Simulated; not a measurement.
# What HF and r²SCAN cost for C5H8AlCl

C5H8AlCl (SMILES C#C[CH](CC)[AlH][Cl]) has 15 atoms, and is taken here as neutral and with spin multiplicity 1. A run at the r²SCAN-D4/def2-SVP level (146 basis functions) finished in 2.4 s, on 4 threads of an Arm Neoverse V1. Every run below took under ten seconds.

Neighbour distances include: Al–Cl 2.02 Å, Al–C 2.02 Å, C–C 1.20 to 1.54 Å, Al–H 1.54 Å. Single points, run with an electronic-structure code. Hardware for each run: 4 threads of an Arm Neoverse V1.
- r²SCAN-D4 (def2-SVP, 146 functions; no search from other starts): 2.4 s; energy −897.42728 hartree
- HF (STO-3G, 51 functions): 0.22 s; energy −885.30472 hartree

No ratio is drawn from the two times, since the runs differ in settings.

The r²SCAN-D4/def2-SVP run was launched with `dft run input.yaml --threads 4 --pin off --max-ram 7830MiB --events-out events.jsonl --progress --plain --runs-dir runs`.

Each time is the wall time of a single run on a host shared with other jobs, which makes it rough. The program was a development build of December 2026, and later builds may differ in speed. Unless noted, its times include a search for a lower state from other starts. Results belong to these settings; their convergence is not shown here.
